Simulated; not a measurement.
C4H9FSSi: results and run times by method

C4H9FSSi (SMILES CSC1C[SiH](F)C1) has 16 atoms, and is taken here as neutral and with spin multiplicity 3, which need not be its ground state. A run at the PBE0/def2-SVPD level (226 basis functions) took 14 s, on 4 threads of an Arm Neoverse V1. Every run below took under a minute.

Neighbour distances include: Si–F 1.63 Å, C–S 1.82 to 1.83 Å, Si–C 1.88 Å, C–C 1.56 Å. Single point, run with an electronic-structure code. Settings: def2-SVPD (226 functions); unrestricted. PBE0 took 14 s on 4 threads of an Arm Neoverse V1. Result: energy −944.30761 hartree.

Another geometry was used too. Neighbour distances include: Si–F 1.62 Å, C–S 1.81 to 1.83 Å, Si–C 1.91 Å, C–C 1.54 Å. Single point, run with an electronic-structure code. Settings: def2-SVP (151 functions); unrestricted; no search from other starts. r²SCAN-D4 took 5.4 s on 4 threads of an Arm Neoverse V1. Result: energy −944.62439 hartree.

The PBE0/def2-SVPD run was launched with:
    dft run input.yaml --threads 4 --pin off --max-ram 7830MiB --events-out events.jsonl --progress --plain --runs-dir runs

Each time is the wall time of a single run on a host shared with other jobs, which makes it rough. The times of the program are those of a development build of December 2026. Unless noted, its times include a search for a lower state from other starts. The results hold for the settings shown, and need not be converged.
